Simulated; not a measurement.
# What LDA and CCSD(T) cost for C2H4AlCl

C2H4AlCl (SMILES [Cl][Al]1[CH2][CH2]1) has 8 atoms, and is taken here as neutral and with spin multiplicity 1. A run at the CCSD(T)/def2-TZVPP level (202 basis functions) needed 40 s, on 2 threads of an Intel Xeon Platinum 8259CL (Cascade Lake). Every run below took under a minute.

Neighbour distances: Al–Cl 2.08 Å, Al–C 1.89 Å, C–C 1.61 Å, C–H 1.09 Å. Single points, run with an electronic-structure code. Hardware for each run: 2 threads of an Intel Xeon Platinum 8259CL (Cascade Lake).

| Method | Basis | Energy (hartree) | Correlation energy (hartree) | HOMO–LUMO gap (eV) | Dipole (D) | Wall time | Notes |
| --- | --- | --- | --- | --- | --- | --- | --- |
| LDA | def2-TZVPP (202 functions) | −778.02384 | – | 3.12 | – | 2.0 s |  |
| BLYP-D4 | def2-TZVPP (202 functions) | −781.27527 | – | 3.20 | – | 3.3 s |  |
| B97M-V | def2-TZVPP (202 functions) | −781.13323 | – | 3.70 | – | 11 s |  |
| r²SCAN-D4 | def2-TZVPP (202 functions) | −781.20202 | – | 3.80 | 0.32 | 5.5 s | also forces |
| HSE06-D4 | def2-TZVPP (202 functions) | −780.92877 | – | 4.44 | – | 3.6 s |  |
| PBE0-D4 | def2-TZVPP (202 functions) | −780.94756 | – | 5.22 | – | 3.2 s |  |
| r²SCANh-D4 | def2-TZVPP (202 functions) | −781.19563 | – | 4.50 | – | 5.5 s |  |
| B2PLYP | def2-TZVPP (202 functions) | −780.98474 | – | – | – | 6.5 s | 12 frozen orbitals |
| MP2 | def2-QZVPP (374 functions) | −780.20532 | −0.64790 | – | – | 19 s | 12 frozen orbitals |
| RPA@PBE | def2-TZVPP (202 functions) | −780.50135 | −1.00875 | – | – | 6.5 s | 12 frozen orbitals |
| CCSD(T) | def2-TZVPP (202 functions) | −780.20409 | −0.66959 | – | – | 40 s | 12 frozen orbitals |

At the same numerical settings on the same kind of machine, B2PLYP/def2-TZVPP took about 3.2 times as long as LDA/def2-TZVPP, RPA@PBE/def2-TZVPP about 3.2 times and CCSD(T)/def2-TZVPP about 20 times. No ratio to LDA/def2-TZVPP is drawn for r²SCAN-D4/def2-TZVPP or MP2/def2-QZVPP, since the runs differ in settings.

The CCSD(T)/def2-TZVPP run was launched with `dft run in.yaml --threads 2 --pin off --events-out ev --progress --plain --max-ram 4352MiB`.

Times are wall-clock times, each measured once on a host shared with other jobs, which makes it rough. The program was a development build of December 2026, and later builds may differ in speed. Unless noted, its times include a search for a lower state from other starts. The results hold for the settings shown, and need not be converged.
